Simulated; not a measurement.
The cost of calculations on C2H7FO

C2H7FO has 11 atoms, and is taken here as neutral and with spin multiplicity 1. A geometry optimisation at the B3LYP-D4/def2-SVPD level (142 basis functions) took 2.7 min, on 1 thread of an Intel Xeon at 2.5 GHz (Skylake/Cascade Lake).

Neighbour distances at the start include: C–O 1.44 Å, C–C 1.52 Å, F–H 0.97 Å, O–H 0.97 Å. No bond of normal length joins HF and C2H6O, which come within 1.60 Å. Geometry optimisations, computed with an electronic-structure code. Settings: def2-SVPD (142 functions).

Method    Energy (hartree)  Dipole (D)  Wall time  Hardware
PBE-D4    −255.04531        4.69        20 s       1 thread, Arm Neoverse V1
B3LYP-D4  −255.34407        4.75        2.7 min    1 thread, Intel Xeon at 2.5 GHz (Skylake/Cascade Lake)
ωB97X-V   −255.24568        4.67        3.5 min    1 thread, Arm Neoverse V1

No ratio to PBE-D4 is drawn for B3LYP-D4 or ωB97X-V, because of different hardware or possibly different numbers of steps.

The B3LYP-D4 run was launched with:
    dft run input.yaml --threads 1 --pin off --max-ram 2560MiB --backend cpu --events-out ev --progress --plain --runs-dir out

Times are wall-clock times, each measured once on a shared host, where other jobs can slow it. The times of the program are those of a development build of December 2026. Unless noted, its times include a search for a lower state from other starts. The results hold for the settings shown, and need not be converged.
